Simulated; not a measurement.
What PBE and PBE0 cost for Ni2O

Ni2O has 3 atoms, and is taken here with a charge of +1 and with spin multiplicity 2. A run at the PBE0-D4/def2-TZVP level (121 basis functions) took 77 s, on 4 threads of an Arm Neoverse V2. Every run below took under five minutes.

Neighbour distances: Ni–Ni 2.26 Å, Ni–O 1.72 Å. Single points, computed with an electronic-structure code. Settings: def2-TZVP (121 functions); unrestricted. Each run used 4 threads of an Arm Neoverse V2.

Method     Energy (hartree)  Wall time  Notes
PBE-D4     −3091.09668       12 s       no search from other starts; started from an earlier run
r²SCAN-D4  −3091.55817       11 s       no search from other starts; started from an earlier run
PBE0-D4    −3091.04284       77 s

No ratio to PBE-D4 is drawn for r²SCAN-D4 or PBE0-D4, because of different settings or a start from an earlier run. ⟨S²⟩ of the unrestricted determinant reaches 1.74, against 0.75 for a pure spin state.

The PBE0-D4 run was launched with:
    dft run in.yaml --threads 4 --pin off --events-out ev --progress --plain --max-ram 3916MiB

Each time is the wall time of a single run on a host shared with other jobs, which makes it rough. The program was a development build of December 2026, and later builds may differ in speed. Unless noted, its times include a search for a lower state from other starts. Results belong to these settings; their convergence is not shown here.
